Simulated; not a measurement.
# C4H7BO3 at 2 levels of theory: results, times and hardware

C4H7BO3 (SMILES O=CCC1COBO1) has 15 atoms, and is taken here as neutral and with spin multiplicity 1. A run at the r²SCAN-D4/def2-SVP level (147 basis functions) finished in 0.64 s, on 4 threads of an AMD EPYC 9R45 (Zen 5). Every run below took under ten seconds.

Neighbour distances include: C–O 1.20 to 1.42 Å, B–O 1.36 Å, C–C 1.51 to 1.55 Å, C–H 1.09 to 1.11 Å. Single points, run with an electronic-structure code. Each run used 4 threads of an AMD EPYC 9R45 (Zen 5).
- r²SCAN-D4 (def2-SVP, 147 functions; no search from other starts): 0.64 s; energy −406.70259 hartree
- HF (STO-3G, 47 functions): 0.12 s; energy −399.70993 hartree

No cost ratio is given, since the runs differ in settings.

The r²SCAN-D4/def2-SVP run was launched with `dft run input.yaml --threads 4 --pin off --max-ram 7830MiB --events-out events.jsonl --progress --plain --runs-dir runs`.

Each time is the wall time of a single run on a host shared with other jobs, which makes it rough. The times of the program are those of a development build of December 2026. Unless noted, its times include a search for a lower state from other starts. Results belong to these settings; their convergence is not shown here.
